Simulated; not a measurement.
HfH4S4 at 8 levels of theory: results, times and hardware

HfH4S4 has 9 atoms, and is taken here with a charge of +1 and with spin multiplicity 2. A run at the CCSD(T)/def2-TZVPP level (280 basis functions) finished in 32 s, on one NVIDIA H100 GPU and 2 threads of an AMD EPYC 7R13 (Zen 3).

Neighbour distances: Hf–S 2.43 Å, S–H 1.35 Å. Single points, run with an electronic-structure code. Settings: unrestricted; core potential. Hardware for each run: one NVIDIA H100 GPU and 2 threads of an AMD EPYC 7R13 (Zen 3).

Method     Basis                       Energy (hartree)  Correlation energy (hartree)  Wall time  Notes
PBE-D4     def2-TZVPP (280 functions)  −1642.46229       –                             29 s
r²SCAN-D4  def2-TZVPP (280 functions)  −1643.03147       –                             25 s
B3LYP-D4   def2-TZVPP (280 functions)  −1643.20755       –                             16 s
PBE0-D4    def2-TZVPP (280 functions)  −1642.53914       –                             26 s
ωB97M-V    def2-TZVPP (280 functions)  −1642.90715       –                             33 s
B2PLYP     def2-TZVPP (280 functions)  −1642.47896       –                             37 s       20 frozen orbitals
MP2        def2-QZVPP (481 functions)  −1641.01404       −1.10883                      20 s       20 frozen orbitals
CCSD(T)    def2-TZVPP (280 functions)  −1640.98143       −1.12217                      32 s       20 frozen orbitals

No ratio to PBE-D4/def2-TZVPP is drawn for the higher levels, because of different settings or searches for a lower state.

The CCSD(T)/def2-TZVPP run was launched with:
    dft run in.yaml --threads 2 --pin off --events-out ev --progress --plain --max-ram 22528MiB --backend cuda --devices 0, --max-vram 18GiB

Each time is the wall time of a single run on a host shared with other jobs, which makes it rough. Other jobs may have used the GPU too. The times of the program are those of a development build of December 2026. Unless noted, its times include a search for a lower state from other starts. The results hold for the settings shown, and need not be converged.
